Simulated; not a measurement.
# C2H4AlF3O at 2 levels of theory: results, times and hardware

C2H4AlF3O (SMILES CC(F)[O][Al]([F])[F]) has 11 atoms, and is taken here as neutral and with spin multiplicity 1. A run at the r²SCAN-D4/def2-SVP level (122 basis functions) needed 2.0 s, on 2 threads of an Arm Neoverse V2. Every run below took under ten seconds.

Neighbour distances include: Al–F 1.64 Å, Al–O 1.65 Å, C–F 1.38 Å, C–O 1.37 Å. Single points, computed with an electronic-structure code. Hardware for each run: 2 threads of an Arm Neoverse V2.

| Method | Basis | Energy (hartree) | HOMO–LUMO gap (eV) | Wall time | Notes |
| --- | --- | --- | --- | --- | --- |
| r²SCAN-D4 | def2-SVP (122 functions) | −695.34620 | 6.33 | 2.0 s | no search from other starts |
| HF | STO-3G (43 functions) | −684.24598 | – | 0.20 s |  |

No cost ratio is given, since the runs differ in settings.

The r²SCAN-D4/def2-SVP run was launched with `dft run input.yaml --threads 2 --pin off --max-ram 5220MiB --events-out events.jsonl --progress --plain --runs-dir runs`.

Times are wall-clock times, each measured once on a shared host, where other jobs can slow it. The times of the program are those of a development build of December 2026. Unless noted, its times include a search for a lower state from other starts. The results hold for the settings shown, and need not be converged.
